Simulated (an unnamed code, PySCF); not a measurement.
Timings for C4H12GeO: PBE, CCSD(T) and more

C4H12GeO (SMILES CCC[O][GeH2][CH3]) has 18 atoms, and is taken here as neutral and with spin multiplicity 1. A run at the CCSD(T)/def2-SVP level (162 basis functions) took 14 s in the unnamed code, on 4 threads of an Intel Xeon 6975P-C (Granite Rapids).

Neighbour distances include: Ge–O 1.76 Å, Ge–C 1.96 Å, C–O 1.41 Å, C–C 1.52 to 1.53 Å. TDDFT calculations with polarisability, run with PySCF 2.14.0 (with in-house routines). Settings: density fitting. Each run used 1 thread of an Intel Xeon Platinum 8488C (Sapphire Rapids).

Method  Basis                      Lowest singlet excitation (eV)  HOMO–LUMO gap (eV)  Notes
PBE     pcseg-1 (157 functions)    6.08                            6.00                3 singlets and 2 triplets
PBE0    def2-SVPD (237 functions)  6.66                            8.02                6 singlets and 2 triplets

Another geometry was used too. Neighbour distances include: Ge–O 1.79 Å, Ge–C 1.95 Å, C–O 1.40 Å, C–C 1.52 Å. Single points, run with the unnamed code. Hardware for each run: 4 threads of an Intel Xeon 6975P-C (Granite Rapids).

Method   Basis                       Energy (hartree)  Correlation energy (hartree)  Wall time  Notes
MP2      def2-TZVPP (371 functions)  −2310.00650       −1.20693                      6.9 s      14 frozen orbitals
CCSD(T)  def2-SVP (162 functions)    −2309.36439       −1.09488                      14 s       14 frozen orbitals

No ratio is drawn from the two times, since the runs differ in settings.

Another geometry was used too. Neighbour distances include: Ge–O 1.75 Å, Ge–C 1.98 Å, C–O 1.41 Å, C–C 1.52 to 1.53 Å. Single point, run with the unnamed code. Settings: def2-SVP (162 functions); no search from other starts. r²SCAN-D4 took 1.2 s on 4 threads of an Intel Xeon 6975P-C (Granite Rapids). Result: energy −2311.30495 hartree.

The CCSD(T)/def2-SVP run was launched with:
    dft run input.yaml --threads 4 --pin off --max-ram 7830MiB --events-out events.jsonl --progress --plain --runs-dir runs

Times are wall-clock times, each measured once on a host shared with other jobs, which makes it rough. The times of the unnamed code are those of a development build of December 2026. Unless noted, its times include a search for a lower state from other starts. Results belong to these settings; their convergence is not shown here.
